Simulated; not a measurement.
Timings for GaBNH7O: r²SCAN, CCSD(T) and more

GaBNH7O has 11 atoms, and is taken here as neutral and with spin multiplicity 1. A run at the CCSD(T)/def2-SVP level (109 basis functions) took 11 s, on 2 threads of an Intel Xeon at 2.7 GHz. Every run below took under a minute.

Neighbour distances include: Ga–O 2.01 Å, Ga–N 2.03 Å, B–O 1.57 Å, B–N 1.60 Å. Single points, run with an electronic-structure code. Hardware for each run: 2 threads of an Intel Xeon at 2.7 GHz.

Method   Basis                       Energy (hartree)  Correlation energy (hartree)  HOMO–LUMO gap (eV)  Dipole (D)  Wall time  Notes
PBE0     def2-TZVPD (231 functions)  −2083.59859       –                             7.38                1.93        8.1 s      also forces
MP2      def2-TZVPP (239 functions)  −2082.29564       −0.82743                      –                   –           7.8 s      12 frozen orbitals
CCSD(T)  def2-SVP (109 functions)    −2081.77513       −0.74153                      –                   –           11 s       12 frozen orbitals

No ratio to PBE0/def2-TZVPD is drawn for MP2/def2-TZVPP or CCSD(T)/def2-SVP, since the runs differ in settings.

Another geometry was used too. Neighbour distances include: Ga–O 1.88 Å, Ga–N 2.03 Å, B–O 1.58 Å, B–N 1.59 Å. Single point, computed with an electronic-structure code. Settings: def2-SVP (109 functions); no search from other starts. r²SCAN-D4 took 1.6 s on 2 threads of an Intel Xeon at 2.7 GHz. Result: energy −2083.50573 hartree.

The CCSD(T)/def2-SVP run was launched with:
    dft run input.yaml --threads 2 --pin off --max-ram 4350MiB --events-out events.jsonl --progress --plain --runs-dir runs

Times are wall-clock times, each measured once on a shared host, where other jobs can slow it. The program was a development build of December 2026, and later builds may differ in speed. Unless noted, its times include a search for a lower state from other starts. Results belong to these settings; their convergence is not shown here.
